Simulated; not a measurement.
# GaAlSiH5F: results and run times by method

GaAlSiH5F has 9 atoms, and is taken here as neutral and with spin multiplicity 1. A run at the CCSD(T)/def2-SVP level (107 basis functions) finished in 4.5 s, on 2 threads of an Intel Xeon 6975P-C (Granite Rapids). Every run below took under ten seconds.

Neighbour distances include: Ga–Si 2.40 Å, Ga–F 1.99 Å, Al–Si 2.51 Å, Al–F 1.90 Å. Single points, computed with an electronic-structure code. Hardware for each run: 2 threads of an Intel Xeon 6975P-C (Granite Rapids).

| Method | Basis | Energy (hartree) | Correlation energy (hartree) | Wall time | Notes |
| --- | --- | --- | --- | --- | --- |
| MP2 | def2-TZVPP (233 functions) | −2557.24712 | −0.68826 | 3.9 s | 20 frozen orbitals |
| CCSD(T) | def2-SVP (107 functions) | −2556.61876 | −0.61771 | 4.5 s | 20 frozen orbitals |

No cost ratio is given, since the runs differ in settings.

The CCSD(T)/def2-SVP run was launched with `dft run input.yaml --threads 2 --pin off --max-ram 4350MiB --events-out events.jsonl --progress --plain --runs-dir runs`.

Times are wall-clock times, each measured once on a shared host, where other jobs can slow it. The program was a development build of December 2026, and later builds may differ in speed. Unless noted, its times include a search for a lower state from other starts. Results belong to these settings; their convergence is not shown here.
